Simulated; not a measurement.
# How long does HSE06 take for CuSi23O48?

The system is a supercell of composition CuSi23O48. A run at the HSE06 level (72 atoms, 1×1×1 shifted k mesh) took 20 s, on one NVIDIA GB200 GPU and 8 threads of an Arm Neoverse V2.

Cell: 72 atoms, edges of 8.389, 8.389 and 8.036 Å, angles of 90°, 7.85 Å³ per atom. Single point with forces, populations and analysis of states, run with an electronic-structure code. Settings: plane waves to 420 eV with PAW; a 1×1×1 shifted k mesh; spin-polarised; symmetry off. HSE06 took 20 s on one NVIDIA GB200 GPU and 8 threads of an Arm Neoverse V2. Result: gap 0.57 eV, largest force 0.157 eV/Å, net moment 1.00 μB.

At one k point in this cell, the results of HSE06 may be off.

Another structure of this composition, at the start: 72 atoms, edges of 9.902, 9.902 and 10.886 Å, angles of 90°, 90° and 120°, 12.84 Å³ per atom. Relaxation of the atoms, computed with an electronic-structure code. Further output: populations. Settings: plane waves to 420 eV with PAW; a 1×1×1 shifted k mesh; spin-polarised; symmetry off. PBEsol took 6.3 s on one NVIDIA GB200 GPU and 8 threads of an Arm Neoverse V2. Result: gap 0.43 eV, net moment 3.00 μB.

The HSE06 run was launched with `dft run in.yaml --threads 8 --pin off --max-ram 118750MiB --runs-dir r --events-out ev --progress --plain --backend cuda --devices 0, --max-vram 170GiB`.

Times are wall-clock times, each measured once on a host shared with other jobs, which makes it rough. Other jobs may have used the GPU too. The times of the program are those of a development build of December 2026. With spin, its times can include a search for a lower state. Gaps lie between the cell's highest filled and lowest empty level on the k mesh. The 1×1×1 mesh is coarse, and a denser one would cost more. The results hold for the settings shown, and need not be converged.
